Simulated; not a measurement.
# The cost of calculations on Si2NH4F

Si2NH4F (SMILES F[Si]N[SiH3]) has 8 atoms, and is taken here as neutral and with spin multiplicity 3, which need not be its ground state. A run at the PBE0/def2-TZVPD level (199 basis functions) needed 19 s, on 2 threads of an Intel Xeon at 2.5 GHz (Skylake/Cascade Lake). Every run below took under a minute.

Neighbour distances: Si–F 1.65 Å, Si–N 1.74 to 1.76 Å, Si–H 1.49 Å, N–H 1.02 Å. Single point, computed with an electronic-structure code. Settings: def2-TZVPD (199 functions); unrestricted. PBE0 took 19 s on 2 threads of an Intel Xeon at 2.5 GHz (Skylake/Cascade Lake). Result: energy −735.63956 hartree.

Another geometry was used too. Neighbour distances: Si–F 1.65 Å, Si–N 1.72 to 1.73 Å, Si–H 1.46 to 1.47 Å, N–H 1.01 Å. Single point, computed with an electronic-structure code. Settings: def2-SVP (84 functions); unrestricted; no search from other starts. r²SCAN-D4 took 7.9 s on 2 threads of an Intel Xeon at 2.5 GHz (Skylake/Cascade Lake). Result: energy −735.51058 hartree.

The PBE0/def2-TZVPD run was launched with `dft run input.yaml --threads 2 --pin off --max-ram 4350MiB --events-out events.jsonl --progress --plain --runs-dir runs`.

Times are wall-clock times, each measured once on a shared host, where other jobs can slow it. The times of the program are those of a development build of December 2026. Unless noted, its times include a search for a lower state from other starts. Results belong to these settings; their convergence is not shown here.
